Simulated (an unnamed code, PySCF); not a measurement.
# The cost of calculations on C5H6

C5H6 (SMILES C=CC#CC) has 11 atoms, and is taken here as neutral and with spin multiplicity 1. A run at the MP2/def2-QZVPP level (460 basis functions) needed 11 s in the unnamed code, on 4 threads of an Intel Xeon 6975P-C (Granite Rapids).

Neighbour distances: C–C 1.21 to 1.45 Å, C–H 1.08 to 1.09 Å. Single points, run with the unnamed code. Each run used 4 threads of an Intel Xeon 6975P-C (Granite Rapids).

| Method | Basis | Energy (hartree) | Correlation energy (hartree) | Wall time | Notes |
| --- | --- | --- | --- | --- | --- |
| LDA | def2-TZVPP | −192.30247 | – | 0.58 s |  |
| PBE-D4 | def2-TZVPP | −193.87271 | – | 0.88 s |  |
| r²SCAN-D4 | def2-TZVPP | −194.00913 | – | 1.4 s |  |
| B3LYP-D4 | def2-TZVPP | −194.15295 | – | 1.0 s |  |
| PBE0-D4 | def2-SVP (100 functions) | −193.68015 | – | 0.39 s |  |
| ωB97M-V | def2-TZVPP | −194.03619 | – | 2.7 s |  |
| B2PLYP | def2-TZVPP | −193.95415 | – | 2.5 s | 5 frozen orbitals |
| MP2 | def2-QZVPP (460 functions) | −193.67988 | −0.84397 | 11 s | 5 frozen orbitals |
| CCSD(T) | def2-TZVPP | −193.69469 | −0.86705 | 27 s | 5 frozen orbitals |

On like hardware and at like settings, ωB97M-V/def2-TZVPP took about 1.9 times as long as r²SCAN-D4/def2-TZVPP, B2PLYP/def2-TZVPP about 1.8 times and CCSD(T)/def2-TZVPP about 20 times. No ratio to r²SCAN-D4/def2-TZVPP is drawn for PBE0-D4/def2-SVP or MP2/def2-QZVPP, since the runs differ in settings.

Another geometry was used too. Neighbour distances: C–C 1.22 to 1.45 Å, C–H 1.09 to 1.10 Å. NMR calculations, computed with PySCF 2.14.0 (with in-house routines). Settings: pcSseg-2 (264 functions); density fitting. Each one ran with 1 thread of an Intel Xeon 6975P-C (Granite Rapids).

| Method | Mean C shielding (ppm) | Mean H shielding (ppm) | HOMO–LUMO gap (eV) |
| --- | --- | --- | --- |
| PBE | 88.4 | 27.22 | 4.03 |
| B3LYP | 88.6 | 27.47 | 5.55 |

The MP2/def2-QZVPP run was launched with `dft run input.yaml --threads 4 --pin off --max-ram 10240MiB --backend cpu --events-out ev --progress --plain --runs-dir out`.

Times are wall-clock times, each measured once on a shared host, where other jobs can slow it. The unnamed code was a development build of December 2026, and later builds may differ in speed. Unless noted, its times include a search for a lower state from other starts. Results belong to these settings; their convergence is not shown here.
